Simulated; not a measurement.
# Au2Si: results and run times by method

Au2Si has 3 atoms, and is taken here with a charge of +1 and with spin multiplicity 2. A run at the PBE0-D4/def2-TZVP level (117 basis functions) took 2.2 s, on 4 threads of an Arm Neoverse V2. Every run below took under ten seconds.

Neighbour distances: Au–Au 3.32 Å, Au–Si 2.28 Å. Single points, computed with an electronic-structure code. Settings: def2-TZVP (117 functions); unrestricted; core potential. Hardware for each run: 4 threads of an Arm Neoverse V2.
- PBE-D4 (no search from other starts; started from an earlier run): 1.6 s; energy −560.65063 hartree
- r²SCAN-D4 (no search from other starts; started from an earlier run): 3.6 s; energy −560.79366 hartree
- PBE0-D4: 2.2 s; energy −560.57026 hartree

No ratio to PBE-D4 is drawn for r²SCAN-D4 or PBE0-D4, because of different settings or a start from an earlier run.

The PBE0-D4 run was launched with `dft run in.yaml --threads 4 --pin off --events-out ev --progress --plain --max-ram 3916MiB`.

Each time is the wall time of a single run on a shared host, where other jobs can slow it. The times of the program are those of a development build of December 2026. Unless noted, its times include a search for a lower state from other starts. Results belong to these settings; their convergence is not shown here.
